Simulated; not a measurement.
# The cost of calculations on Zn4Se3S

The system is a crystal of composition Zn4Se3S. A run at the r²SCAN level (8 atoms, 8×8×4 k mesh) finished in 2.3 min, on 1 thread of an AMD EPYC (Zen 3), building on an earlier run.

Cell: 8 atoms, space group P-4m2, edges of 4.003, 4.003 and 11.316 Å, angles of 90°, 22.67 Å³ per atom. Single points, run with an electronic-structure code. Settings: no spin polarisation.

| Method | Basis | k mesh | Gap (eV) | Pressure (GPa) | Largest force (eV/Å) | Wall time | Hardware | Notes |
| --- | --- | --- | --- | --- | --- | --- | --- | --- |
| LDA | PAW, 420 eV | 8×8×4 | 1.05 | −5.3 | 0.022 | 49 s | 4 threads, Intel Xeon 6975P-C (Granite Rapids) | also forces, stress, bands on a path, DOS, Bader charges and populations |
| PBE | PAW, 420 eV | 4×4×2 | 1.30 | 0.1 | 0.003 | 1.5 s | 4 threads, Intel Xeon 6975P-C (Granite Rapids) | also forces and stress |
| r²SCAN | PAW, 500 eV | 8×8×4 | 1.86 | – | – | 2.3 min | 1 thread, AMD EPYC (Zen 3) | started from an earlier run; also analysis of states |

No ratio to PBE is drawn for r²SCAN, since the runs differ in hardware and settings.

The r²SCAN run was launched with `dft run input.yaml --threads 1 --pin off --max-ram 2560MiB --backend cpu --events-out ev --progress --plain --runs-dir out`.

Each time is the wall time of a single run on a host shared with other jobs, which makes it rough. The program was a development build of December 2026, and later builds may differ in speed. Gaps are read on the k mesh, which can miss the band edges. Results belong to these settings; their convergence is not shown here.
